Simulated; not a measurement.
# Timings for C2H7AlS2: HF and r²SCAN

C2H7AlS2 has 12 atoms, and is taken here as neutral and with spin multiplicity 1. A run at the r²SCAN-D4/def2-SVP level (117 basis functions) needed 4.2 s, on 2 threads of an Intel Xeon at 2.5 GHz (Skylake/Cascade Lake). Every run below took under ten seconds.

Neighbour distances include: Al–S 2.49 to 2.52 Å, C–S 1.86 Å, Al–C 1.98 to 2.08 Å, S–H 1.34 Å. Single points, computed with an electronic-structure code. Each run used 2 threads of an Intel Xeon at 2.5 GHz (Skylake/Cascade Lake).

| Method | Basis | Energy (hartree) | HOMO–LUMO gap (eV) | Wall time | Notes |
| --- | --- | --- | --- | --- | --- |
| r²SCAN-D4 | def2-SVP (117 functions) | −1118.68062 | 4.24 | 4.2 s | no search from other starts |
| HF | STO-3G (44 functions) | −1104.19157 | – | 0.51 s |  |

No ratio is drawn from the two times, since the runs differ in settings.

The r²SCAN-D4/def2-SVP run was launched with `dft run input.yaml --threads 2 --pin off --max-ram 5220MiB --events-out events.jsonl --progress --plain --runs-dir runs`.

Each time is the wall time of a single run on a shared host, where other jobs can slow it. The times of the program are those of a development build of December 2026. Unless noted, its times include a search for a lower state from other starts. The results hold for the settings shown, and need not be converged.
